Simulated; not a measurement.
# Timings for C4H2F3NSe: r²SCAN, CCSD(T) and more

C4H2F3NSe (SMILES FC(F)(F)c1cc[se]n1) has 11 atoms, and is taken here as neutral and with spin multiplicity 1. A run at the CCSD(T)/def2-SVP level (154 basis functions) finished in 56 s, on 4 threads of an Arm Neoverse V2.

Neighbour distances include: N–Se 1.81 Å, C–Se 1.85 Å, C–F 1.33 to 1.35 Å, C–N 1.31 Å. Single points, run with an electronic-structure code. Each run used 4 threads of an Arm Neoverse V2.
- MP2 (def2-TZVPP, 324 functions; 17 frozen orbitals): 9.9 s; energy −2907.26813 hartree, correlation energy −1.83922 hartree
- CCSD(T) (def2-SVP, 154 functions; 17 frozen orbitals): 56 s; energy −2906.04876 hartree, correlation energy −1.53237 hartree

No cost ratio is given, since the runs differ in settings.

Another geometry was used too. Neighbour distances include: N–Se 1.76 Å, C–Se 1.84 Å, C–F 1.33 to 1.35 Å, C–N 1.31 Å. Single point, run with an electronic-structure code. Settings: def2-SVP (154 functions); no search from other starts. r²SCAN-D4 took 1.9 s on 4 threads of an Arm Neoverse V2. Result: energy −2908.52931 hartree.

The CCSD(T)/def2-SVP run was launched with `dft run input.yaml --threads 4 --pin off --max-ram 7830MiB --events-out events.jsonl --progress --plain --runs-dir runs`.

Each time is the wall time of a single run on a host shared with other jobs, which makes it rough. The times of the program are those of a development build of December 2026. Unless noted, its times include a search for a lower state from other starts. The results hold for the settings shown, and need not be converged.
